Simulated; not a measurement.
# How long does HSE06 take for Ni2Ge?

The system is a crystal of composition Ni2Ge. A run at the HSE06 level (12 atoms, 4×6×4 k mesh) needed 89 s, on 8 threads of an Intel Xeon 6975P-C (Granite Rapids).

Cell: 12 atoms, space group Pnma, edges of 5.048, 3.790 and 7.181 Å, angles of 90°, 11.45 Å³ per atom. Single points with forces and stress, computed with an electronic-structure code. Settings: no spin polarisation. Hardware for each run: 8 threads of an Intel Xeon 6975P-C (Granite Rapids).

| Method | Basis | k mesh | Gap (eV) | Pressure (GPa) | Largest force (eV/Å) | Wall time |
| --- | --- | --- | --- | --- | --- | --- |
| PBEsol | PAW (an earlier set), 420 eV | 12×14×8 | none | 0.0 | 0.005 | 33 s |
| r²SCAN | PAW (an earlier set), 500 eV | 8×10×6 | none | 1.7 | 0.037 | 31 s |
| HSE06 | PAW (an earlier set), 420 eV | 4×6×4 | none | 0.4 | 0.175 | 89 s |

No ratio to PBEsol is drawn for r²SCAN or HSE06, since the runs differ in settings.

Starting cell: 12 atoms, space group Pnma, edges of 5.096, 3.788 and 7.179 Å, angles of 90°, 11.55 Å³ per atom. Relaxations of cell and atoms, run with an electronic-structure code. Settings: an 8×10×6 k mesh; no spin polarisation.

| Method | Basis | Relaxed volume (Å³/atom) | Gap (eV) | Wall time | Hardware | Notes |
| --- | --- | --- | --- | --- | --- | --- |
| PBE | PAW (an earlier set), 420 eV | 11.99 | none | 2.2 min | 8 threads, Intel Xeon Platinum 8375C (Ice Lake) | also fields on a grid |
| r²SCAN | PAW, 500 eV | 11.56 | none | 24 min | 1 thread, Arm Neoverse V2 |  |

No cost ratio is given, since the runs differ in hardware and settings.

The HSE06 run was launched with `dft run input.yaml --threads 8 --pin off --max-ram 22528MiB --backend cpu --events-out ev --progress --plain --runs-dir out`.

Times are wall-clock times, each measured once on a shared host, where other jobs can slow it. The times of the program are those of a development build of December 2026. Results belong to these settings; their convergence is not shown here.
